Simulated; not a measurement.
# How long does MP2 take for Si5Se5?

Si5Se5 has 10 atoms, and is taken here as neutral and with spin multiplicity 1. A run at the MP2/def2-SVP level (250 basis functions) needed 27 s, on 6 threads of an Intel Xeon at 2.5 GHz, building on an earlier run. Every run below took under five minutes.

Neighbour distances: Si–Se 2.34 to 2.60 Å. Single points, run with an electronic-structure code. Settings: no search from other starts. Each one ran with 6 threads of an Intel Xeon at 2.5 GHz.

| Method | Basis | Energy (hartree) | Correlation energy (hartree) | HOMO–LUMO gap (eV) | Dipole (D) | Wall time | Notes |
| --- | --- | --- | --- | --- | --- | --- | --- |
| LDA | def2-TZVP (425 functions) | −13432.74409 | – | 1.70 | – | 12 s | started from an earlier run |
| PBE-D4 | def2-TZVP (425 functions) | −13453.05415 | – | 1.77 | 0.89 | 22 s | started from an earlier run; also forces |
| r²SCAN-D4 | def2-TZVP (425 functions) | −13455.32840 | – | 2.02 | – | 35 s | started from an earlier run |
| HF | STO-3G (135 functions) | −13296.05251 | – | 9.29 | – | 4.1 s |  |
| PBE0-D4 | def2-TZVP (425 functions) | −13453.53154 | – | 3.25 | – | 74 s | started from an earlier run |
| MP2 | def2-SVP (250 functions) | −13443.68074 | −1.62576 | – | – | 27 s | 70 frozen orbitals; started from an earlier run |

No ratio to PBE-D4/def2-TZVP is drawn for r²SCAN-D4/def2-TZVP, PBE0-D4/def2-TZVP or MP2/def2-SVP, since the runs differ in settings.

The MP2/def2-SVP run was launched with `dft run in.yaml --threads 6 --pin off --events-out ev --progress --plain --max-ram 7833MiB`.

Times are wall-clock times, each measured once on a shared host, where other jobs can slow it. The times of the program are those of a development build of December 2026. The results hold for the settings shown, and need not be converged.
